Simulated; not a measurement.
# C7H5BrO2 at 7 levels of theory: results, times and hardware

C7H5BrO2 has 15 atoms, and is taken here with a charge of +1 and with spin multiplicity 2. A run at the MP2/def2-QZVPP level (752 basis functions) needed 72 s, on one NVIDIA H100 GPU and 5 threads of an AMD EPYC 7R13 (Zen 3).

Neighbour distances include: C–Br 1.89 Å, C–O 1.20 to 1.34 Å, C–C 1.38 to 1.48 Å, O–H 0.97 Å. Single points, run with an electronic-structure code. Settings: unrestricted. Hardware for each run: one NVIDIA H100 GPU and 5 threads of an AMD EPYC 7R13 (Zen 3).

| Method | Basis | Energy (hartree) | Correlation energy (hartree) | Wall time | Notes |
| --- | --- | --- | --- | --- | --- |
| PBE-D4 | def2-TZVPP (397 functions) | −2993.36067 | – | 32 s |  |
| r²SCAN-D4 | def2-TZVPP (397 functions) | −2993.98453 | – | 35 s |  |
| B3LYP-D4 | def2-TZVPP (397 functions) | −2994.27032 | – | 19 s |  |
| PBE0-D4 | def2-TZVPP (397 functions) | −2993.45131 | – | 16 s |  |
| ωB97M-V | def2-TZVPP (397 functions) | −2993.92931 | – | 38 s |  |
| B2PLYP | def2-TZVPP (397 functions) | −2993.50140 | – | 37 s | 18 frozen orbitals |
| MP2 | def2-QZVPP (752 functions) | −2992.26825 | −2.18787 | 72 s | 18 frozen orbitals |

No ratio to PBE-D4/def2-TZVPP is drawn for the higher levels, because of different settings or searches for a lower state. A busy host probably lengthened the runs of PBE-D4/def2-TZVPP, r²SCAN-D4/def2-TZVPP and PBE0-D4/def2-TZVPP.

The MP2/def2-QZVPP run was launched with `dft run in.yaml --threads 5 --pin off --events-out ev --progress --plain --max-ram 66560MiB --backend cuda --devices 0, --max-vram 37GiB`.

Each time is the wall time of a single run on a host shared with other jobs, which makes it rough. Other jobs may have used the GPU too. The program was a development build of December 2026, and later builds may differ in speed. Unless noted, its times include a search for a lower state from other starts. Results belong to these settings; their convergence is not shown here.
